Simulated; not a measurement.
# What HF and r²SCAN cost for C2FO

C2FO has 4 atoms, and is taken here as neutral and with spin multiplicity 2. A run at the r²SCAN-D4/def2-SVP level (56 basis functions) finished in 1.3 s, on 1 thread of an Intel Xeon Platinum 8488C (Sapphire Rapids).

Neighbour distances: C–F 1.58 Å, C–O 1.29 Å. Single points, computed with an electronic-structure code. Settings: unrestricted. Each run used 1 thread of an Intel Xeon Platinum 8488C (Sapphire Rapids).
- r²SCAN-D4 (def2-SVP, 56 functions; no search from other starts): 1.3 s; energy −250.66742 hartree
- HF (STO-3G, 20 functions): 0.14 s; energy −246.43555 hartree

No cost ratio is given, since the runs differ in settings.

The r²SCAN-D4/def2-SVP run was launched with `dft run input.yaml --threads 1 --pin off --max-ram 2610MiB --events-out events.jsonl --progress --plain --runs-dir runs`.

Each time is the wall time of a single run on a shared host, where other jobs can slow it. The program was a development build of December 2026, and later builds may differ in speed. Unless noted, its times include a search for a lower state from other starts. The results hold for the settings shown, and need not be converged.
